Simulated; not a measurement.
How long does PBE0 take for B4H10?

B4H10 has 14 atoms, and is taken here as neutral and with spin multiplicity 3, which need not be its ground state. A run at the PBE0-D4/def2-TZVP level (184 basis functions) finished in 11 s, on 4 threads of an Arm Neoverse V2.

Neighbour distances: B–B 1.72 to 1.84 Å, B–H 1.20 to 1.42 Å. Single points, computed with an electronic-structure code. Settings: def2-TZVP (184 functions); unrestricted; no search from other starts. Hardware for each run: 4 threads of an Arm Neoverse V2.

Method     Energy (hartree)  Wall time  Notes
PBE-D4     −104.97573        8.0 s      started from an earlier run
r²SCAN-D4  −105.07859        10 s       started from an earlier run
PBE0-D4    −104.99853        11 s

No ratio to PBE-D4 is drawn for r²SCAN-D4 or PBE0-D4, because of different settings or a start from an earlier run.

The PBE0-D4 run was launched with:
    dft run in.yaml --threads 4 --pin off --events-out ev --progress --plain --max-ram 3916MiB

Each time is the wall time of a single run on a host shared with other jobs, which makes it rough. The times of the program are those of a development build of December 2026. The results hold for the settings shown, and need not be converged.
